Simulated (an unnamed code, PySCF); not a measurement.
# The cost of calculations on C4H10Si2

C4H10Si2 (SMILES C[SiH2]CC#C[SiH3]) has 16 atoms, and is taken here as neutral and with spin multiplicity 1. An NMR calculation at the PBE0/pcSseg-1 level (166 basis functions) finished in PySCF.

Neighbour distances: Si–C 1.84 to 1.92 Å, C–C 1.21 to 1.44 Å, Si–H 1.47 Å, C–H 1.09 Å. Single points, computed with the unnamed code. Hardware for each run: 4 threads of an Arm Neoverse V1.

| Method | Basis | Energy (hartree) | Wall time | Notes |
| --- | --- | --- | --- | --- |
| r²SCAN-D4 | def2-SVP (142 functions) | −736.92643 | 1.9 s | no search from other starts |
| HF | STO-3G (48 functions) | −726.62538 | 0.18 s |  |

No ratio is drawn from the two times, since the runs differ in settings.

Neighbour distances: Si–C 1.84 to 1.92 Å, C–C 1.21 to 1.44 Å, Si–H 1.47 Å, C–H 1.09 Å. NMR calculation with field gradients, run with PySCF 2.14.0 (with in-house routines). Settings: pcSseg-1 (166 functions); density fitting; PBE0. Result: mean C shielding 139.1 ppm, mean H shielding 29.12 ppm, HOMO–LUMO gap 7.68 eV.

The r²SCAN-D4/def2-SVP run was launched with `dft run input.yaml --threads 4 --pin off --max-ram 7830MiB --events-out events.jsonl --progress --plain --runs-dir runs`.

Each time is the wall time of a single run on a host shared with other jobs, which makes it rough. The unnamed code was a development build of December 2026, and later builds may differ in speed. Unless noted, its times include a search for a lower state from other starts. The results hold for the settings shown, and need not be converged.
